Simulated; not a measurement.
# How long does CCSD(T) take for C2H6ClInO2?

C2H6ClInO2 (SMILES C[O][In]([Cl])[O]C) has 12 atoms, and is taken here as neutral and with spin multiplicity 1. A run at the CCSD(T)/def2-SVP level (130 basis functions) took 18 s, on 4 threads of an Arm Neoverse V2. Every run below took under a minute.

Neighbour distances: In–Cl 2.31 Å, In–O 1.96 to 1.97 Å, C–O 1.41 Å, C–H 1.09 to 1.10 Å. Single points, run with an electronic-structure code. Settings: core potential. Each run used 4 threads of an Arm Neoverse V2.

| Method | Basis | Energy (hartree) | Correlation energy (hartree) | HOMO–LUMO gap (eV) | Dipole (D) | Wall time | Notes |
| --- | --- | --- | --- | --- | --- | --- | --- |
| LDA | def2-TZVPP (300 functions) | −877.13496 | – | 3.12 | – | 1.6 s |  |
| BLYP-D4 | def2-TZVPP (300 functions) | −880.67379 | – | 3.24 | – | 2.7 s |  |
| B97M-V | def2-TZVPP (300 functions) | −880.60484 | – | 3.80 | – | 13 s |  |
| r²SCAN-D4 | def2-TZVPP (300 functions) | −880.68785 | – | 3.80 | 1.67 | 6.0 s | also forces |
| HSE06-D4 | def2-TZVPP (300 functions) | −880.34125 | – | 4.95 | – | 4.3 s |  |
| PBE0-D4 | def2-TZVPP (300 functions) | −880.36206 | – | 5.72 | – | 4.0 s |  |
| r²SCANh-D4 | def2-TZVPP (300 functions) | −880.65834 | – | 4.70 | – | 7.0 s |  |
| B2PLYP | def2-TZVPP (300 functions) | −880.25375 | – | – | – | 8.0 s | 13 frozen orbitals |
| MP2 | def2-TZVPP (300 functions) | −879.11982 | −1.29384 | – | – | 5.5 s | 13 frozen orbitals |
| RPA@PBE | def2-TZVPP (300 functions) | −879.75400 | −2.01935 | – | – | 11 s | 13 frozen orbitals |
| CCSD(T) | def2-SVP (130 functions) | −878.32961 | −0.94804 | – | – | 18 s | 13 frozen orbitals |

On like hardware and at like settings, B2PLYP/def2-TZVPP took about 5.0 times as long as LDA/def2-TZVPP, MP2/def2-TZVPP about 3.4 times and RPA@PBE/def2-TZVPP about 6.6 times. No ratio to LDA/def2-TZVPP is drawn for r²SCAN-D4/def2-TZVPP or CCSD(T)/def2-SVP, since the runs differ in settings.

The CCSD(T)/def2-SVP run was launched with `dft run in.yaml --threads 4 --pin off --events-out ev --progress --plain --max-ram 11315MiB`.

Each time is the wall time of a single run on a shared host, where other jobs can slow it. The times of the program are those of a development build of December 2026. Unless noted, its times include a search for a lower state from other starts. Results belong to these settings; their convergence is not shown here.
